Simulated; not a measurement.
# C3H9AlOS: results and run times by method

C3H9AlOS has 15 atoms, and is taken here as neutral and with spin multiplicity 1. A run at the r²SCAN-D4/def2-SVP level (137 basis functions) finished in 5.7 s, on 2 threads of an Intel Xeon at 2.5 GHz (Skylake/Cascade Lake).

Neighbour distances include: Al–S 2.41 Å, C–S 2.02 Å, Al–C 1.99 to 2.03 Å, C–O 1.36 to 1.41 Å. Single points, computed with an electronic-structure code. Hardware for each run: 2 threads of an Intel Xeon at 2.5 GHz (Skylake/Cascade Lake).
- r²SCAN-D4 (def2-SVP, 137 functions; no search from other starts): 5.7 s; energy −835.04659 hartree, HOMO–LUMO gap 5.14 eV
- HF (STO-3G, 47 functions): 0.90 s; energy −823.48558 hartree

No ratio is drawn from the two times, since the runs differ in settings.

The r²SCAN-D4/def2-SVP run was launched with `dft run input.yaml --threads 2 --pin off --max-ram 5220MiB --events-out events.jsonl --progress --plain --runs-dir runs`.

Times are wall-clock times, each measured once on a host shared with other jobs, which makes it rough. The times of the program are those of a development build of December 2026. Unless noted, its times include a search for a lower state from other starts. Results belong to these settings; their convergence is not shown here.
